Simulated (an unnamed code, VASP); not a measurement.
# How long does HSE06 take for LaTeCl?

The system is a crystal of composition LaTeCl. A run at the HSE06 level (6 atoms, 4×4×2 k mesh) took 88 s in the unnamed code, on 4 threads of an Arm Neoverse N1.

Cell: 6 atoms, space group P4/nmm, edges of 4.561, 4.561 and 8.315 Å, angles of 90°, 28.83 Å³ per atom. Single points with forces and stress, run with the unnamed code. Settings: no spin polarisation.

| Method | Basis | k mesh | Gap (eV) | Pressure (GPa) | Largest force (eV/Å) | Wall time | Hardware | Notes |
| --- | --- | --- | --- | --- | --- | --- | --- | --- |
| PBE | PAW, 420 eV | 4×4×2 | 0.66 | 0.1 | 0.064 | 4.3 s | 4 threads, Arm Neoverse N1 | also fields on a grid |
| r²SCAN | PAW, 500 eV | 6×6×4 | 0.98 | 0.0 | 0.001 | 11 s | 4 threads, Arm Neoverse V1 | also bands on a path |
| HSE06 | PAW, 420 eV | 4×4×2 | 1.24 | −0.7 | 0.067 | 88 s | 4 threads, Arm Neoverse N1 | also fields on a grid |
| PBE0 | PAW, 420 eV | 4×4×2 | 1.89 | −0.7 | 0.058 | 99 s | 4 threads, Arm Neoverse V1 | also bands on a path |

At the same numerical settings on the same kind of machine, HSE06 took about 21 times as long as PBE. No ratio to PBE is drawn for r²SCAN or PBE0, since the runs differ in hardware and settings. From PBE to HSE06 the gap goes from 0.66 to 1.24 eV.

Starting cell: 6 atoms, space group P4/nmm, edges of 4.479, 4.479 and 8.200 Å, angles of 90°, 27.41 Å³ per atom. Relaxation of cell and atoms, run with VASP 6.6.1. Settings: plane waves to 550 eV with PAW (Cl, La, Te); a 6×6×4 k mesh; no spin polarisation; r²SCAN+rVV10 with 1 MPI rank on an Intel Xeon. Result: relaxed volume 28.41 Å³/atom, gap 0.91 eV.

The HSE06 run was launched with `dft run input.yaml --threads 4 --pin off --max-ram 4608MiB --backend cpu --events-out ev --progress --plain --runs-dir out`.

Each time is the wall time of a single run on a shared host, where other jobs can slow it. The times of the unnamed code are those of a development build of December 2026. Gaps are read on the k mesh, which can miss the band edges. The results hold for the settings shown, and need not be converged.
